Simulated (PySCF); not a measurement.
C4H6O2: results and run times by method

C4H6O2 (SMILES CCC(=O)C=O) has 12 atoms, and is taken here as neutral and with spin multiplicity 1. An NMR calculation at the PBE0/pcSseg-1 level (132 basis functions) took 11 s in PySCF, on 1 thread of an Arm Neoverse V2.

Neighbour distances: C–O 1.20 to 1.21 Å, C–C 1.50 to 1.53 Å, C–H 1.09 to 1.11 Å. NMR calculations with field gradients and a triplet excitation, computed with PySCF 2.14.0 (with in-house routines). Settings: density fitting. Each one ran with 1 thread of an Arm Neoverse V2.

Method  Basis                      Mean C shielding (ppm)  Mean H shielding (ppm)  HOMO–LUMO gap (eV)  Wall time
revPBE  def2-SVPD (174 functions)  86.3                    28.76                   2.05                21 s
PBE0    pcSseg-1 (132 functions)   75.6                    28.66                   4.72                11 s

No ratio is drawn from the two times, since the runs differ in settings.

Each time is the wall time of a single run on a host shared with other jobs, which makes it rough. Results belong to these settings; their convergence is not shown here.
